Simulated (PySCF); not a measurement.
# What HF and ωB97X cost for GdNH3Cl3

GdNH3Cl3 has 8 atoms, and is taken here as neutral and with spin multiplicity 1. A run at the ωB97X level (116 basis functions) needed 10 s in PySCF, on 2 threads of an Arm Neoverse V1, building on an earlier run. Every run below took under a minute.

Neighbour distances: Gd–Cl 2.52 Å, Gd–N 2.49 Å, N–H 1.02 Å. Single points with forces, run with PySCF 2.14.0. Settings: Gd lcecp-1-SVP with ECP53, Cl def2-SVP, N def2-SVP, H def2-SVP (116 functions); density fitting; 7 f electrons in the core, outside the multiplicity; started from an earlier run. Each one ran with 2 threads of an Arm Neoverse V1.
- HF: 4.2 s; energy −1470.02775 hartree, HOMO–LUMO gap 12.66 eV, dipole 5.32 D
- ωB97X: 10 s; energy −1472.89847 hartree, HOMO–LUMO gap 11.37 eV, dipole 5.31 D

No cost ratio is given, because of a start from an earlier run.

The ωB97X run was launched with `OMP_NUM_THREADS=2 python run.py`.

Each time is the wall time of a single run on a shared host, where other jobs can slow it. Results belong to these settings; their convergence is not shown here.
